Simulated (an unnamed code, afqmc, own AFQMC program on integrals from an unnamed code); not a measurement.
# Timings for TiH2O2I: PBE, CCSD(T) and more

TiH2O2I has 6 atoms, and is taken here as neutral and with spin multiplicity 2. A run at the CCSD(T)/def2-QZVPP level (349 basis functions) took 83 s in the unnamed code, on one NVIDIA H100 GPU and 1 thread of an AMD EPYC 7R13 (Zen 3).

Neighbour distances: Ti–I 2.62 Å, Ti–O 1.76 Å, O–H 0.96 Å. Single points, run with the unnamed code. Settings: unrestricted; core potential. Each run used one NVIDIA H100 GPU and 1 thread of an AMD EPYC 7R13 (Zen 3).

| Method | Basis | Energy (hartree) | Correlation energy (hartree) | Wall time | Notes |
| --- | --- | --- | --- | --- | --- |
| PBE | def2-TZVP (169 functions) | −1298.67495 | – | 11 s |  |
| r²SCAN | def2-TZVP (169 functions) | −1299.08053 | – | 17 s |  |
| B3LYP | def2-TZVP (169 functions) | −1299.17616 | – | 12 s |  |
| PBE0 | def2-TZVP (169 functions) | −1298.71068 | – | 17 s |  |
| ωB97M-V | def2-TZVP (169 functions) | −1298.93721 | – | 25 s |  |
| B2PLYP | def2-TZVP (169 functions) | −1298.43860 | – | 26 s | 20 frozen orbitals |
| CCSD(T) | def2-TZVPP (204 functions) | −1297.01159 | −0.77461 | 33 s | 20 frozen orbitals |
| CCSD(T) | def2-QZVPP (349 functions) | −1297.09876 | −0.83812 | 83 s | 20 frozen orbitals |

No ratio to PBE/def2-TZVP is drawn for the higher levels, because of different settings or searches for a lower state.

The geometry is the same as above. Single point, run with afqmc (an in-house AFQMC program). Settings: def2-SVP (95 functions); unrestricted; 25 correlated electrons; integrals made beforehand. AFQMC/CISD (phaseless, with the CISD trial state; statistical error 0.45 millihartree) result: energy −1296.51667 hartree.

The CCSD(T)/def2-QZVPP run was launched with `dft run in.yaml --threads 1 --pin off --events-out ev --progress --plain --max-ram 24576MiB --backend cuda --devices 0, --max-vram 18GiB`.

Each time is the wall time of a single run on a host shared with other jobs, which makes it rough. Other jobs may have used the GPU too. The unnamed code was a development build of December 2026, and later builds may differ in speed. Unless noted, its times include a search for a lower state from other starts. Results belong to these settings; their convergence is not shown here.
